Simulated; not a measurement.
# What PBE and r²SCAN cost for Ca9Mn2N8

The system is a crystal of composition Ca9Mn2N8. A run at the r²SCAN level (19 atoms, 7×7×5 k mesh) needed 34 min, on 2 threads of an Intel Xeon at 2.5 GHz (Skylake/Cascade Lake).

Cell: 19 atoms, space group C2/m, edges of 9.625, 9.625 and 7.870 Å, angles of 110.9°, 110.9° and 29.5°, 17.58 Å³ per atom. Single points with forces, stress, populations, fields on a grid and field gradients, computed with an electronic-structure code. Settings: a 7×7×5 k mesh; spin-polarised. Hardware for each run: 2 threads of an Intel Xeon at 2.5 GHz (Skylake/Cascade Lake).

| Method | Basis | Gap (eV) | Pressure (GPa) | Largest force (eV/Å) | Net moment (μB) | Wall time |
| --- | --- | --- | --- | --- | --- | --- |
| PBE | PAW, 420 eV | none | −0.3 | 0.095 | 2.51 | 19 min |
| r²SCAN | PAW, 500 eV | none | −1.6 | 0.400 | 2.57 | 34 min |

No cost ratio is given, since the runs differ in settings.

The r²SCAN run was launched with `dft run input.yaml --threads 2 --pin off --max-ram 5120MiB --backend cpu --events-out ev --progress --plain --runs-dir out`.

Each time is the wall time of a single run on a shared host, where other jobs can slow it. The times of the program are those of a development build of December 2026. With spin, its times can include a search for a lower state. Results belong to these settings; their convergence is not shown here.
